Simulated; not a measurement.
# C3H6GeO: results and run times by method

C3H6GeO (SMILES [CH3][GeH]1[CH]=[C]1O) has 11 atoms, and is taken here as neutral and with spin multiplicity 1. A run at the CCSD(T)/def2-TZVPP level (256 basis functions) needed 4.0 min, on 4 threads of an Arm Neoverse V1. Every run below took under five minutes.

Neighbour distances include: Ge–C 1.90 to 1.95 Å, C–O 1.34 Å, C–C 1.33 Å, Ge–H 1.54 Å. Single points, run with an electronic-structure code. Hardware for each run: 4 threads of an Arm Neoverse V1.

| Method | Basis | Energy (hartree) | Correlation energy (hartree) | HOMO–LUMO gap (eV) | Dipole (D) | Wall time | Notes |
| --- | --- | --- | --- | --- | --- | --- | --- |
| PBE-D4 | def2-TZVPP (256 functions) | −2269.61088 | – | 5.17 | 1.02 | 2.7 s | also forces |
| r²SCAN-D4 | def2-TZVPP (256 functions) | −2270.03822 | – | 5.71 | 1.05 | 5.5 s | also forces |
| PBE0-D4 | def2-TZVPP (256 functions) | −2269.67472 | – | 7.18 | – | 3.3 s |  |
| ωB97M-V | def2-TZVPP (256 functions) | −2269.95550 | – | 11.03 | 1.03 | 12 s | also forces |
| ωB97X-V | def2-TZVPP (256 functions) | −2269.90101 | – | 11.43 | – | 8.5 s |  |
| B2PLYP | def2-TZVPP (256 functions) | −2269.62636 | – | – | – | 6.5 s | 13 frozen orbitals |
| MP2 | def2-QZVPP (497 functions) | −2268.66407 | −1.29979 | – | – | 28 s | 13 frozen orbitals |
| CCSD(T) | def2-TZVPP (256 functions) | −2268.36809 | −1.05413 | – | – | 4.0 min | 13 frozen orbitals |

With matching settings and hardware, r²SCAN-D4/def2-TZVPP took about 2.0 times as long as PBE-D4/def2-TZVPP, and ωB97M-V/def2-TZVPP about 4.4 times. No ratio to PBE-D4/def2-TZVPP is drawn for the other higher levels, since the runs differ in settings.

The CCSD(T)/def2-TZVPP run was launched with `dft run in.yaml --threads 4 --pin off --events-out ev --progress --plain --max-ram 10444MiB`.

Each time is the wall time of a single run on a host shared with other jobs, which makes it rough. The times of the program are those of a development build of December 2026. Unless noted, its times include a search for a lower state from other starts. Results belong to these settings; their convergence is not shown here.
